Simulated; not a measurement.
# How long does CCSD(T) take for C7B?

C7B has 8 atoms, and is taken here as neutral and with spin multiplicity 2. A run at the CCSD(T)/def2-SVP level (112 basis functions) took 38 s, on 4 threads of an Arm Neoverse V2, building on an earlier run.

Neighbour distances: C–C 1.29 to 1.45 Å, B–C 1.46 Å. Single points, computed with an electronic-structure code. Settings: unrestricted; no search from other starts; started from an earlier run. Each one ran with 4 threads of an Arm Neoverse V2.

| Method | Basis | Energy (hartree) | Correlation energy (hartree) | Dipole (D) | Wall time | Notes |
| --- | --- | --- | --- | --- | --- | --- |
| LDA | def2-TZVP (248 functions) | −288.58906 | – | – | 2.3 s |  |
| PBE-D4 | def2-TZVP (248 functions) | −290.93932 | – | 1.81 | 5.0 s | also forces |
| r²SCAN-D4 | def2-TZVP (248 functions) | −291.12510 | – | – | 9.5 s |  |
| HF | def2-TZVP (248 functions) | −289.43678 | – | – | 10 s |  |
| PBE0-D4 | def2-TZVP (248 functions) | −290.92388 | – | – | 10 s |  |
| CCSD(T) | def2-SVP (112 functions) | −290.10173 | −0.98685 | – | 38 s | 8 frozen orbitals |

No ratio to PBE-D4/def2-TZVP is drawn for r²SCAN-D4/def2-TZVP, PBE0-D4/def2-TZVP or CCSD(T)/def2-SVP, since the runs differ in settings. ⟨S²⟩ of the unrestricted determinant reaches 1.90, against 0.75 for a pure spin state. The T1 diagnostic reaches 0.077, so coupled cluster is less dependable here than usual.

The CCSD(T)/def2-SVP run was launched with `dft run in.yaml --threads 4 --pin off --events-out ev --progress --plain --max-ram 4787MiB`.

Each time is the wall time of a single run on a host shared with other jobs, which makes it rough. The program was a development build of December 2026, and later builds may differ in speed. The results hold for the settings shown, and need not be converged.
